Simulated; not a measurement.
# How long does PBE0 take for In11P12H32?

In11P12H32 has 55 atoms, and is taken here as neutral and with spin multiplicity 2. A run at the PBE0-D4/def2-SVP level (662 basis functions) needed 34 s, on one NVIDIA H100 GPU and 5 threads of an AMD EPYC 7R13 (Zen 3). Every run below took under a minute.

Neighbour distances: In–P 2.52 to 2.70 Å, In–H 1.72 to 1.75 Å, P–H 1.43 to 1.44 Å. Single points, computed with an electronic-structure code. Settings: def2-SVP (662 functions); unrestricted; no search from other starts; density fitting; core potential. Each run used one NVIDIA H100 GPU and 5 threads of an AMD EPYC 7R13 (Zen 3).
- PBE-D4 (started from an earlier run): 17 s; energy −6204.13321 hartree
- LC-ωPBE (started from an earlier run): 27 s; energy −6205.01094 hartree
- PBE0-D4: 34 s; energy −6204.53645 hartree

No ratio to PBE-D4 is drawn for LC-ωPBE or PBE0-D4, because of different settings or a start from an earlier run.

The PBE0-D4 run was launched with `dft run in.yaml --threads 5 --pin off --events-out ev --progress --plain --max-ram 66560MiB --backend cuda --devices 0, --max-vram 37GiB`.

Each time is the wall time of a single run on a host shared with other jobs, which makes it rough. Other jobs may have used the GPU too. The program was a development build of December 2026, and later builds may differ in speed. The results hold for the settings shown, and need not be converged.
